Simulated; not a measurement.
The cost of calculations on Zr31CoO64

The system is a supercell of composition Zr31CoO64 with a charge of −1 per cell. A run at the HSE06 level (96 atoms, 1×1×1 k mesh) finished in 3.7 min, on 8 threads of an Arm Neoverse V2, building on an earlier run. Every run below took under five minutes.

Cell: 96 atoms, edges of 10.241, 10.241 and 10.568 Å, angles of 90°, 11.55 Å³ per atom. Single points with forces, populations and analysis of states, run with an electronic-structure code. Settings: plane waves to 420 eV with PAW (an earlier set); no spin polarisation; started from an earlier run. Each one ran with 8 threads of an Arm Neoverse V2.

Method  k mesh         Gap (eV)  Largest force (eV/Å)  Wall time
PBE     2×2×2 shifted  1.18      0.045                 94 s
HSE06   1×1×1          4.19      0.261                 3.7 min

No cost ratio is given, since the runs differ in settings.

The HSE06 run was launched with:
    dft run input.yaml --threads 8 --pin off --max-ram 19783MiB --backend cpu --events-out ev --progress --plain --runs-dir out

Each time is the wall time of a single run on a host shared with other jobs, which makes it rough. The times of the program are those of a development build of December 2026. Gaps lie between the cell's highest filled and lowest empty level on the k mesh. Results belong to these settings; their convergence is not shown here.
